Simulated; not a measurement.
# How long does HSE06 take for Ga8Sb3As5?

The system is a periodic cell of composition Ga8Sb3As5. A run at the HSE06 level (64 atoms, 1×1×1 shifted k mesh) took 44 s, on one NVIDIA GB200 GPU and 8 threads of an Arm Neoverse V2. Every run below took under a minute.

Cell: 64 atoms, edges of 11.663 Å, angles of 90°, 24.79 Å³ per atom. Single point with forces, populations and analysis of states, run with an electronic-structure code. Settings: plane waves to 420 eV with PAW; a 1×1×1 shifted k mesh; no spin polarisation; symmetry off. HSE06 took 44 s on one NVIDIA GB200 GPU and 8 threads of an Arm Neoverse V2. Result: largest force 0.023 eV/Å.

At one k point in this cell, the results of HSE06 may be off.

Starting cell: 64 atoms, space group P1, edges of 11.665 Å, angles of 90°, 24.80 Å³ per atom. Relaxation of the atoms and part of the cell, computed with an electronic-structure code. Further output: populations. Settings: plane waves to 420 eV with PAW; a 1×1×1 shifted k mesh; no spin polarisation; symmetry off. PBEsol took 6.0 s on one NVIDIA GB200 GPU and 8 threads of an Arm Neoverse V2. Result: relaxed volume 24.79 Å³/atom, gap 0.84 eV.

The HSE06 run was launched with `dft run in.yaml --threads 8 --pin off --max-ram 118750MiB --runs-dir r --events-out ev --progress --plain --backend cuda --devices 0, --max-vram 170GiB`.

Times are wall-clock times, each measured once on a shared host, where other jobs can slow it. Other jobs may have used the GPU too. The times of the program are those of a development build of December 2026. Gaps are read on the k mesh, which can miss the band edges. Results belong to these settings; their convergence is not shown here.
